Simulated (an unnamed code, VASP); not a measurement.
# The cost of calculations on Sr3SbN3

The system is a crystal of composition Sr3SbN3. A relaxation of cell and atoms at the r²SCAN+rVV10 level (7 atoms, 6×6×6 k mesh) finished in 69 s in the unnamed code, on 4 threads of an Arm Neoverse V2.

Starting cell: 7 atoms, space group R3m, edges of 6.302 Å, angles of 115.1°, 19.82 Å³ per atom. Relaxation of cell and atoms, computed with the unnamed code. Settings: plane waves to 500 eV with PAW; a 6×6×6 k mesh; no spin polarisation. r²SCAN+rVV10 took 69 s on 4 threads of an Arm Neoverse V2. Result: relaxed volume 19.99 Å³/atom, gap 1.92 eV.

The cell is the same as at the start above. Single point with forces, stress and fields on a grid, computed with VASP 6.6.1. Settings: plane waves to 600 eV with PAW (N, Sb, Sr_sv); a 4×4×4 k mesh; no spin polarisation; PBEsol. Result: gap 1.58 eV, pressure 0.5 GPa, largest force 0.085 eV/Å.

The r²SCAN+rVV10 run was launched with `dft run input.yaml --threads 4 --pin off --max-ram 4608MiB --backend cpu --events-out ev --progress --plain --runs-dir out`.

Each time is the wall time of a single run on a shared host, where other jobs can slow it. The times of the unnamed code are those of a development build of December 2026. Gaps are read on the k mesh, which can miss the band edges. Results belong to these settings; their convergence is not shown here.
